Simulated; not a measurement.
# C3H2BrF3: results and run times by method

C3H2BrF3 (SMILES FC(F)(F)C=CBr) has 9 atoms, and is taken here as neutral and with spin multiplicity 1. A run at the CCSD(T)/def2-SVP level (126 basis functions) finished in 38 s, on 2 threads of an Intel Xeon Platinum 8375C (Ice Lake).

Neighbour distances: C–Br 1.88 Å, C–F 1.34 Å, C–C 1.33 to 1.50 Å, C–H 1.09 Å. Single points, run with an electronic-structure code. Each run used 2 threads of an Intel Xeon Platinum 8375C (Ice Lake).
- MP2 (def2-TZVPP, 262 functions; 15 frozen orbitals): 13 s; energy −2987.15247 hartree, correlation energy −1.48909 hartree
- CCSD(T) (def2-SVP, 126 functions; 15 frozen orbitals): 38 s; energy −2986.06868 hartree, correlation energy −1.22646 hartree

No cost ratio is given, since the runs differ in settings.

Another geometry was used too. Neighbour distances: C–Br 1.87 Å, C–F 1.34 Å, C–C 1.32 to 1.50 Å, C–H 1.08 Å. Single point, computed with an electronic-structure code. Settings: def2-SVP (126 functions); no search from other starts. r²SCAN-D4 took 2.7 s on 2 threads of an Intel Xeon Platinum 8375C (Ice Lake). Result: energy −2988.36685 hartree, HOMO–LUMO gap 5.17 eV.

The CCSD(T)/def2-SVP run was launched with `dft run input.yaml --threads 2 --pin off --max-ram 5220MiB --events-out events.jsonl --progress --plain --runs-dir runs`.

Times are wall-clock times, each measured once on a host shared with other jobs, which makes it rough. The times of the program are those of a development build of December 2026. Unless noted, its times include a search for a lower state from other starts. Results belong to these settings; their convergence is not shown here.
